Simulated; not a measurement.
# GeSbH2OF: results and run times by method

GeSbH2OF (SMILES [F][SbH][O][GeH]) has 6 atoms, and is taken here as neutral and with spin multiplicity 1. A run at the r²SCAN-D4/def2-SVP level (96 basis functions) needed 3.0 s, on 1 thread of an Intel Xeon Platinum 8259CL (Cascade Lake). Every run below took under ten seconds.

Neighbour distances include: Sb–F 2.00 Å, Sb–O 1.94 Å, Ge–O 1.73 Å, Sb–H 1.69 Å. Single points, computed with an electronic-structure code. Hardware for each run: 1 thread of an Intel Xeon Platinum 8259CL (Cascade Lake).
- r²SCAN-D4 (def2-SVP, 96 functions; no search from other starts; core potential): 3.0 s; energy −2493.13198 hartree, HOMO–LUMO gap 2.83 eV
- HF (STO-3G, 57 functions): 1.2 s; energy −8476.09803 hartree

No ratio is drawn from the two times, since the runs differ in settings.

The r²SCAN-D4/def2-SVP run was launched with `dft run input.yaml --threads 1 --pin off --max-ram 2610MiB --events-out events.jsonl --progress --plain --runs-dir runs`.

Times are wall-clock times, each measured once on a host shared with other jobs, which makes it rough. The program was a development build of December 2026, and later builds may differ in speed. Unless noted, its times include a search for a lower state from other starts. The results hold for the settings shown, and need not be converged.
